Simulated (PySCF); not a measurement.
Timings for C5H9N: HCTH407, PBE0 and more

C5H9N (SMILES C=CCC=NC) has 15 atoms, and is taken here as neutral and with spin multiplicity 1. An NMR calculation at the PBE0/pcSseg-1 level (147 basis functions) finished in 14 s in PySCF, on 1 thread of an Arm Neoverse V1. Every run below took under a minute.

Neighbour distances: C–N 1.25 to 1.43 Å, C–C 1.32 to 1.50 Å, C–H 1.08 to 1.10 Å. NMR calculations, computed with PySCF 2.14.0 (with in-house routines). Settings: density fitting. Each one ran with 1 thread of an Arm Neoverse V1.

Method   Basis                     Mean C shielding (ppm)  Mean H shielding (ppm)  HOMO–LUMO gap (eV)  Wall time  Notes
HCTH407  pcSseg-0 (72 functions)   83.0                    28.54                   4.19                7.4 s
KT2      pcSseg-0 (72 functions)   90.0                    28.44                   4.33                15 s       also field gradients and a triplet excitation
PBE0     pcSseg-1 (147 functions)  80.1                    27.12                   6.81                14 s       also field gradients

No ratio to HCTH407/pcSseg-0 is drawn for PBE0/pcSseg-1, since the runs differ in settings.

Each time is the wall time of a single run on a shared host, where other jobs can slow it. The results hold for the settings shown, and need not be converged.
